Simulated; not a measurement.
Timings for Ge31Si: LDA and r²SCAN

The system is a periodic cell of composition Ge31Si. A relaxation of cell and atoms at the r²SCAN level (32 atoms, 3×3×3 shifted k mesh) finished in 3.3 min, on 8 threads of an Arm Neoverse N1. Every run below took under five minutes.

Starting cell: 32 atoms, space group I-43m, edges of 9.769 Å, angles of 109.5°, 22.43 Å³ per atom. Relaxations of cell and atoms, computed with an electronic-structure code. Settings: a 3×3×3 shifted k mesh; no spin polarisation.

Method  Basis        Relaxed volume (Å³/atom)  Gap (eV)  Wall time  Hardware
LDA     PAW, 420 eV  22.11                     0.60      41 s       8 threads, Intel Xeon Platinum 8259CL (Cascade Lake)
r²SCAN  PAW, 500 eV  22.75                     0.93      3.3 min    8 threads, Arm Neoverse N1

No cost ratio is given, since the runs differ in hardware and settings.

The r²SCAN run was launched with:
    dft run input.yaml --threads 8 --pin off --max-ram 14336MiB --backend cpu --events-out ev --progress --plain --runs-dir out

Times are wall-clock times, each measured once on a shared host, where other jobs can slow it. The program was a development build of December 2026, and later builds may differ in speed. Gaps are read on the k mesh, which can miss the band edges. The results hold for the settings shown, and need not be converged.
